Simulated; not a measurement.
# Sc3SnN: results and run times by method

The system is a crystal of composition Sc3SnN. A relaxation of cell and atoms at the r²SCAN level (5 atoms, 8×8×8 k mesh) took 52 s, on 2 threads of an Arm Neoverse V2, building on an earlier run. Every run below took under a minute.

Starting cell: 5 atoms, space group Pm-3m, edges of 4.409 Å, angles of 90°, 17.14 Å³ per atom. Relaxation of cell and atoms, run with an electronic-structure code. Further output: DOS, Bader charges, populations and fields on a grid. Settings: plane waves to 500 eV with PAW; an 8×8×8 k mesh; no spin polarisation; started from an earlier run. r²SCAN took 52 s on 2 threads of an Arm Neoverse V2. Result: relaxed volume 17.58 Å³/atom, no gap.

Starting cell: 5 atoms, space group Pm-3m, edges of 4.487 Å, angles of 90°, 18.07 Å³ per atom. Relaxation of cell and atoms, run with an electronic-structure code. Further output: DOS, Bader charges, populations and fields on a grid. Settings: plane waves to 420 eV with PAW; an 8×8×8 k mesh; no spin polarisation; started from an earlier run. PBE took 40 s on 2 threads of an Arm Neoverse V1. Result: relaxed volume 17.75 Å³/atom, no gap.

The r²SCAN run was launched with `dft run input.yaml --threads 2 --pin off --max-ram 2560MiB --backend cpu --events-out ev --progress --plain --runs-dir out`.

Each time is the wall time of a single run on a host shared with other jobs, which makes it rough. The program was a development build of December 2026, and later builds may differ in speed. The results hold for the settings shown, and need not be converged.
